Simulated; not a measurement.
# What PBE and CCSD(T) cost for Pb4O3

Pb4O3 has 7 atoms, and is taken here as neutral and with spin multiplicity 1. A run at the CCSD(T)/def2-SVP level (146 basis functions) needed 24 s, on 4 threads of an Intel Xeon 6975P-C (Granite Rapids), building on an earlier run.

Neighbour distances: Pb–Pb 3.33 to 3.46 Å, Pb–O 2.28 to 2.29 Å. Single points, computed with an electronic-structure code. Settings: no search from other starts; core potential; started from an earlier run. Hardware for each run: 4 threads of an Intel Xeon 6975P-C (Granite Rapids).

| Method | Basis | Energy (hartree) | Correlation energy (hartree) | HOMO–LUMO gap (eV) | Dipole (D) | Wall time | Notes |
| --- | --- | --- | --- | --- | --- | --- | --- |
| PBE-D4 | def2-TZVP (293 functions) | −997.42949 | – | 1.77 | 0.67 | 3.3 s | also forces |
| r²SCAN-D4 | def2-TZVP (293 functions) | −997.76386 | – | 2.09 | – | 5.5 s |  |
| CAM-B3LYP-D4 | def2-TZVP (293 functions) | −997.28852 | – | 4.77 | – | 7.5 s |  |
| PBE0-D4 | def2-TZVP (293 functions) | −997.25350 | – | 3.08 | – | 7.5 s |  |
| ωB97M-V | def2-TZVP (293 functions) | −997.13403 | – | 6.11 | – | 14 s |  |
| B2PLYP | def2-TZVP (293 functions) | −996.46522 | – | – | – | 12 s | 19 frozen orbitals |
| MP2 | def2-TZVP (293 functions) | −994.54110 | −2.38901 | – | – | 12 s | 19 frozen orbitals |
| RPA@PBE | def2-TZVP (293 functions) | −995.09657 | −3.09075 | – | – | 13 s | 19 frozen orbitals |
| CCSD(T) | def2-SVP (146 functions) | −992.88484 | −1.03837 | – | – | 24 s | 19 frozen orbitals |

No ratio to PBE-D4/def2-TZVP is drawn for the higher levels, since the runs differ in settings.

The CCSD(T)/def2-SVP run was launched with `dft run in.yaml --threads 4 --pin off --events-out ev --progress --plain --max-ram 4787MiB`.

Each time is the wall time of a single run on a shared host, where other jobs can slow it. The program was a development build of December 2026, and later builds may differ in speed. Results belong to these settings; their convergence is not shown here.
